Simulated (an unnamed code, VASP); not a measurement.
# What HSE06 cost for Sr32BeO32

The system is a supercell of composition Sr32BeO32 with a charge of +2 per cell. A run at the HSE06 level (65 atoms, 1×1×1 shifted k mesh) needed 14 s in the unnamed code, on one NVIDIA GB200 GPU and 8 threads of an Arm Neoverse V2.

Cell: 65 atoms, edges of 10.245 Å, angles of 90°, 16.55 Å³ per atom. Single points with forces, populations and analysis of states, computed with the unnamed code. Settings: a 1×1×1 shifted k mesh; no spin polarisation; symmetry off. Each run used one NVIDIA GB200 GPU and 8 threads of an Arm Neoverse V2.
- r²SCAN (plane waves to 500 eV with PAW): 3.7 s; gap 4.40 eV, largest force 0.084 eV/Å
- HSE06 (plane waves to 420 eV with PAW): 14 s; gap 5.44 eV, largest force 0.060 eV/Å

No cost ratio is given, since the runs differ in settings.

The cell is the same as above. Single point with forces and stress, run with VASP 6.6.1. Settings: plane waves to 520 eV with PAW (Be, O, Sr_sv); a 1×1×1 shifted k mesh; no spin polarisation; symmetry off. PBEsol result: largest force 0.069 eV/Å.

The HSE06 run was launched with `dft run in.yaml --threads 8 --pin off --max-ram 118750MiB --runs-dir r --events-out ev --progress --plain --backend cuda --devices 0, --max-vram 170GiB`.

Times are wall-clock times, each measured once on a host shared with other jobs, which makes it rough. Other jobs may have used the GPU too. The unnamed code was a development build of December 2026, and later builds may differ in speed. Gaps lie between the cell's highest filled and lowest empty level on the k mesh. The results hold for the settings shown, and need not be converged.
